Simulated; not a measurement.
# C5H2BrNSe: results and run times by method

C5H2BrNSe (SMILES N#Cc1cc(Br)c[se]1) has 10 atoms, and is taken here as neutral and with spin multiplicity 3, which need not be its ground state. A run at the PBE0/def2-SVPD level (218 basis functions) needed 95 s, on 2 threads of an Intel Xeon at 2.5 GHz (Skylake/Cascade Lake). Every run below took under five minutes.

Neighbour distances include: C–Br 1.89 Å, C–Se 1.86 to 1.89 Å, C–N 1.16 Å, C–C 1.37 to 1.43 Å. Single point, run with an electronic-structure code. Settings: def2-SVPD (218 functions); unrestricted. PBE0 took 95 s on 2 threads of an Intel Xeon at 2.5 GHz (Skylake/Cascade Lake). Result: energy −5220.40525 hartree.

Another geometry was used too. Neighbour distances include: C–Br 1.90 Å, C–Se 1.85 to 1.88 Å, C–N 1.15 Å, C–C 1.36 to 1.41 Å. Single point, computed with an electronic-structure code. Settings: def2-SVP (158 functions); unrestricted; no search from other starts. r²SCAN-D4 took 16 s on 2 threads of an Intel Xeon at 2.5 GHz (Skylake/Cascade Lake). Result: energy −5221.11193 hartree.

The PBE0/def2-SVPD run was launched with `dft run input.yaml --threads 2 --pin off --max-ram 5220MiB --events-out events.jsonl --progress --plain --runs-dir runs`.

Each time is the wall time of a single run on a host shared with other jobs, which makes it rough. The program was a development build of December 2026, and later builds may differ in speed. Unless noted, its times include a search for a lower state from other starts. The results hold for the settings shown, and need not be converged.
